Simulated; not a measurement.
C4H5F: results and run times by method

C4H5F (SMILES C=C=C(C)F) has 10 atoms, and is taken here as neutral and with spin multiplicity 1. A run at the CCSD(T)/def2-TZVPP level (225 basis functions) took 2.9 min, on 2 threads of an Arm Neoverse V1. Every run below took under five minutes.

Neighbour distances: C–F 1.35 Å, C–C 1.30 to 1.48 Å, C–H 1.09 Å. Single points, computed with an electronic-structure code. Hardware for each run: 2 threads of an Arm Neoverse V1.

Method     Basis                       Energy (hartree)  Correlation energy (hartree)  HOMO–LUMO gap (eV)  Dipole (D)  Wall time  Notes
LDA        def2-TZVPP (225 functions)  −253.22198        –                             4.35                –           1.6 s
BLYP-D4    def2-TZVPP (225 functions)  −255.25046        –                             4.48                –           2.6 s
B97M-V     def2-TZVPP (225 functions)  −255.28029        –                             5.06                –           13 s
r²SCAN-D4  def2-TZVPP (225 functions)  −255.17421        –                             4.89                1.67        6.5 s      also forces
HSE06-D4   def2-TZVPP (225 functions)  −255.01301        –                             5.95                –           3.6 s
PBE0-D4    def2-TZVPP (225 functions)  −255.02645        –                             6.73                –           3.4 s
ωB97X-V    def2-TZVPP (225 functions)  −255.22685        –                             11.35               –           10 s
PBE-QIDH   def2-TZVPP (225 functions)  −254.97873        –                             –                   –           7.5 s      5 frozen orbitals
MP2        def2-QZVPP (435 functions)  −254.81600        −0.95280                      –                   –           35 s       5 frozen orbitals
RPA@PBE    def2-TZVPP (225 functions)  −255.22220        −1.42252                      –                   –           7.0 s      5 frozen orbitals
CCSD(T)    def2-TZVPP (225 functions)  −254.81117        −0.95905                      –                   –           2.9 min    5 frozen orbitals

With matching settings and hardware, PBE-QIDH/def2-TZVPP took about 4.8 times as long as LDA/def2-TZVPP, RPA@PBE/def2-TZVPP about 4.5 times and CCSD(T)/def2-TZVPP about 110 times. No ratio to LDA/def2-TZVPP is drawn for r²SCAN-D4/def2-TZVPP or MP2/def2-QZVPP, since the runs differ in settings.

The CCSD(T)/def2-TZVPP run was launched with:
    dft run in.yaml --threads 2 --pin off --events-out ev --progress --plain --max-ram 4352MiB

Each time is the wall time of a single run on a shared host, where other jobs can slow it. The program was a development build of December 2026, and later builds may differ in speed. Unless noted, its times include a search for a lower state from other starts. The results hold for the settings shown, and need not be converged.
